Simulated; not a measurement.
# The cost of calculations on SnPH5S

SnPH5S (SMILES [PH2][SnH-][SH2+]) has 8 atoms, and is taken here as neutral and with spin multiplicity 1. A run at the CCSD(T)/def2-TZVP level (154 basis functions) needed 37 s, on 2 threads of an Arm Neoverse V1. Every run below took under a minute.

Neighbour distances include: Sn–S 2.92 Å, Sn–P 2.61 Å, Sn–H 1.79 Å, S–H 1.35 to 1.36 Å. Single points, computed with an electronic-structure code. Settings: core potential. Hardware for each run: 2 threads of an Arm Neoverse V1.

| Method | Basis | Energy (hartree) | Correlation energy (hartree) | HOMO–LUMO gap (eV) | Dipole (D) | Wall time | Notes |
| --- | --- | --- | --- | --- | --- | --- | --- |
| PBE0 | def2-TZVPD (190 functions) | −956.60289 | – | 4.26 | 1.78 | 6.9 s | also forces |
| CCSD(T) | def2-TZVP (154 functions) | −955.26588 | −0.72327 | – | – | 37 s | 14 frozen orbitals |

No ratio is drawn from the two times, since the runs differ in settings.

Another geometry was used too. Neighbour distances include: Sn–S 2.80 Å, Sn–P 2.55 Å, Sn–H 1.81 Å, S–H 1.32 Å. Single point, computed with an electronic-structure code. Settings: def2-SVP (87 functions); no search from other starts; core potential. r²SCAN-D4 took 1.4 s on 2 threads of an Arm Neoverse V1. Result: energy −956.62769 hartree.

The CCSD(T)/def2-TZVP run was launched with `dft run input.yaml --threads 2 --pin off --max-ram 4350MiB --events-out events.jsonl --progress --plain --runs-dir runs`.

Each time is the wall time of a single run on a host shared with other jobs, which makes it rough. The times of the program are those of a development build of December 2026. Unless noted, its times include a search for a lower state from other starts. Results belong to these settings; their convergence is not shown here.
